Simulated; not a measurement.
CH9GeSSi: results and run times by method

CH9GeSSi (SMILES [SiH3][SH+][CH2][GeH3]) has 13 atoms, and is taken here with a charge of +1 and with spin multiplicity 1. A run at the r²SCAN-D4/def2-SVP level (127 basis functions) took 2.5 s, on 2 threads of an Intel Xeon Platinum 8259CL (Cascade Lake). Every run below took under ten seconds.

Neighbour distances include: Ge–C 2.01 Å, Si–S 2.32 Å, C–S 1.82 Å, Ge–H 1.48 to 1.49 Å. Single points, run with an electronic-structure code. Each run used 2 threads of an Intel Xeon Platinum 8259CL (Cascade Lake).

Method     Basis                     Energy (hartree)  HOMO–LUMO gap (eV)  Wall time  Notes
r²SCAN-D4  def2-SVP (127 functions)  −2807.32905       6.31                2.5 s      no search from other starts
HF         STO-3G (50 functions)     −2773.05448       –                   0.46 s

No cost ratio is given, since the runs differ in settings.

The r²SCAN-D4/def2-SVP run was launched with:
    dft run input.yaml --threads 2 --pin off --max-ram 4350MiB --events-out events.jsonl --progress --plain --runs-dir runs

Times are wall-clock times, each measured once on a shared host, where other jobs can slow it. The times of the program are those of a development build of December 2026. Unless noted, its times include a search for a lower state from other starts. Results belong to these settings; their convergence is not shown here.
